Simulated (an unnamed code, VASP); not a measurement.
# K3BiCl6: results and run times by method

The system is a crystal of composition K3BiCl6. A relaxation of cell and atoms at the r²SCAN+rVV10 level (10 atoms, 4×4×4 k mesh) needed 1.8 min in the unnamed code, on 4 threads of an Intel Xeon Platinum 8259CL (Cascade Lake).

Starting cell: 10 atoms, space group R-3, edges of 7.720 Å, angles of 61°, 33.27 Å³ per atom. Relaxation of cell and atoms, computed with the unnamed code. Further output: fields on a grid. Settings: plane waves to 500 eV with PAW; a 4×4×4 k mesh; no spin polarisation. r²SCAN+rVV10 took 1.8 min on 4 threads of an Intel Xeon Platinum 8259CL (Cascade Lake). Result: relaxed volume 32.80 Å³/atom, gap 4.49 eV.

The cell is the same as at the start above. Single point with forces and stress, computed with VASP 6.6.1. Settings: plane waves to 500 eV with PAW (Bi_d, Cl, K_sv); a 4×4×4 k mesh; no spin polarisation; PBEsol. Result: gap 3.99 eV, pressure 0.0 GPa, largest force 0.008 eV/Å.

The r²SCAN+rVV10 run was launched with `dft run input.yaml --threads 4 --pin off --max-ram 4608MiB --backend cpu --events-out ev --progress --plain --runs-dir out`.

Each time is the wall time of a single run on a shared host, where other jobs can slow it. The unnamed code was a development build of December 2026, and later builds may differ in speed. Gaps are read on the k mesh, which can miss the band edges. The results hold for the settings shown, and need not be converged.
